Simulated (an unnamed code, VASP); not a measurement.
# Bi at 6 levels of theory: results, times and hardware

The system is a crystal of composition Bi. A run at the HSE06 level (2 atoms, 8×8×8 k mesh) finished in 7.4 s in the unnamed code, on one NVIDIA GB300 GPU and 8 threads of an Arm Neoverse V2.

Cell: 2 atoms, space group R-3m, edges of 4.680 Å, angles of 57.8°, 34.42 Å³ per atom. Single points with forces and populations, run with the unnamed code. Settings: an 8×8×8 k mesh; no spin polarisation.

| Method | Basis | Gap (eV) | Largest force (eV/Å) | Wall time | Hardware |
| --- | --- | --- | --- | --- | --- |
| LDA | PAW, 420 eV | none | 0.122 | 20 s | 1 × NVIDIA H100 + 2 threads, AMD EPYC 7R13 (Zen 3) |
| PBE | PAW, 420 eV | none | 0.003 | 15 s | 1 × NVIDIA H100 + 2 threads, AMD EPYC 7R13 (Zen 3) |
| r²SCAN | PAW, 500 eV | none | 0.183 | 1.6 s | 1 × NVIDIA GB300 + 8 threads, Arm Neoverse V2 |
| HSE06 | PAW, 420 eV | none | 0.259 | 7.4 s | 1 × NVIDIA GB300 + 8 threads, Arm Neoverse V2 |
| PBE0 | PAW, 420 eV | none | 0.352 | 1.9 min | 1 × NVIDIA H100 + 2 threads, AMD EPYC 7R13 (Zen 3) |

No ratio to PBE is drawn for r²SCAN, HSE06 or PBE0, because of different hardware or settings or a GPU on a shared host.

Starting cell: 2 atoms, space group R-3m, edges of 4.746 Å, angles of 57.2°, 35.39 Å³ per atom. Relaxations of cell and atoms, computed with VASP 6.6.1. Settings: plane waves to 600 eV with PAW (Bi_d); a 9×9×9 k mesh; no spin polarisation. Each one ran with 1 MPI rank on an Intel Xeon.

| Method | Relaxed volume (Å³/atom) | Gap (eV) |
| --- | --- | --- |
| PBEsol | 34.37 | none |
| r²SCAN | 36.66 | – |

The cell relaxes to 36.66 Å³ per atom with r²SCAN, against 34.37 with PBEsol.

The HSE06 run was launched with `dft run in.yaml --threads 8 --pin off --max-ram 118750MiB --runs-dir r --events-out ev --progress --plain --backend cuda --devices 0,`.

Times are wall-clock times, each measured once on a host shared with other jobs, which makes it rough. Other jobs may have used the GPU too. The unnamed code was a development build of December 2026, and later builds may differ in speed. The results hold for the settings shown, and need not be converged.
